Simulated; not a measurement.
# The cost of calculations on Mg3S3

Mg3S3 has 6 atoms, and is taken here with a charge of +1 and with spin multiplicity 2. A run at the CCSD(T)/def2-SVP level (108 basis functions) took 33 s, on 4 threads of an Arm Neoverse V2, building on an earlier run.

Neighbour distances: S–S 2.16 Å, Mg–S 2.52 to 2.87 Å, Mg–Mg 2.88 Å. Single points, run with an electronic-structure code. Settings: unrestricted; no search from other starts; started from an earlier run. Each run used 4 threads of an Arm Neoverse V2.

| Method | Basis | Energy (hartree) | Correlation energy (hartree) | Wall time | Notes |
| --- | --- | --- | --- | --- | --- |
| PBE-D4 | def2-TZVP (207 functions) | −1793.87441 | – | 4.7 s | also forces |
| r²SCAN-D4 | def2-TZVP (207 functions) | −1794.57332 | – | 13 s |  |
| B3LYP-D4 | def2-TZVP (207 functions) | −1794.84892 | – | 9.5 s |  |
| LC-ωPBE | def2-TZVP (207 functions) | −1794.12283 | – | 12 s |  |
| PBE0-D4 | def2-TZVP (207 functions) | −1794.01099 | – | 13 s |  |
| CCSD(T) | def2-SVP (108 functions) | −1791.24778 | −0.52502 | 33 s | 18 frozen orbitals |

No ratio to PBE-D4/def2-TZVP is drawn for the higher levels, since the runs differ in settings. ⟨S²⟩ of the unrestricted determinant reaches 1.02, against 0.75 for a pure spin state.

The CCSD(T)/def2-SVP run was launched with `dft run in.yaml --threads 4 --pin off --events-out ev --progress --plain --max-ram 4787MiB`.

Times are wall-clock times, each measured once on a shared host, where other jobs can slow it. The times of the program are those of a development build of December 2026. Results belong to these settings; their convergence is not shown here.
